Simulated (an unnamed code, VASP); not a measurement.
What HSE06 cost for Pb12Te6Se6

The system is an interface cell of composition Pb12Te6Se6. A run at the HSE06 level (24 atoms, 4×4×1 k mesh) took 84 s in the unnamed code, on one NVIDIA H100 GPU and 4 threads of an AMD EPYC 7R13 (Zen 3).

Cell: 24 atoms, edges of 4.313, 4.313 and 37.818 Å, angles of 90°. Single points with forces, populations and analysis of states, run with the unnamed code. Settings: a 4×4×1 k mesh; no spin polarisation. Each one ran with one NVIDIA H100 GPU and 4 threads of an AMD EPYC 7R13 (Zen 3).

Method  Basis        Gap (eV)  Largest force (eV/Å)  Wall time
r²SCAN  PAW, 500 eV  0.36      0.080                 12 s
HSE06   PAW, 420 eV  0.45      0.074                 84 s

No cost ratio is given, since the runs differ in settings.

Another structure of this composition: 24 atoms, edges of 4.397, 4.397 and 38.350 Å, angles of 90°. Single point with forces and stress, run with VASP 6.6.1. Settings: plane waves to 400 eV with PAW (Pb_d, Se, Te); a 6×6×1 k mesh; no spin polarisation; PBE with 1 MPI rank on an AMD EPYC (Zen 5). Result: gap 0.24 eV, largest force 0.007 eV/Å.

The HSE06 run was launched with:
    dft run in.yaml --threads 4 --pin off --max-ram 42750MiB --runs-dir r --events-out ev --progress --plain --backend cuda --devices 0, --max-vram 37GiB

Each time is the wall time of a single run on a shared host, where other jobs can slow it. Other jobs may have used the GPU too. The unnamed code was a development build of December 2026, and later builds may differ in speed. Gaps lie between the cell's highest filled and lowest empty level on the k mesh. The results hold for the settings shown, and need not be converged.
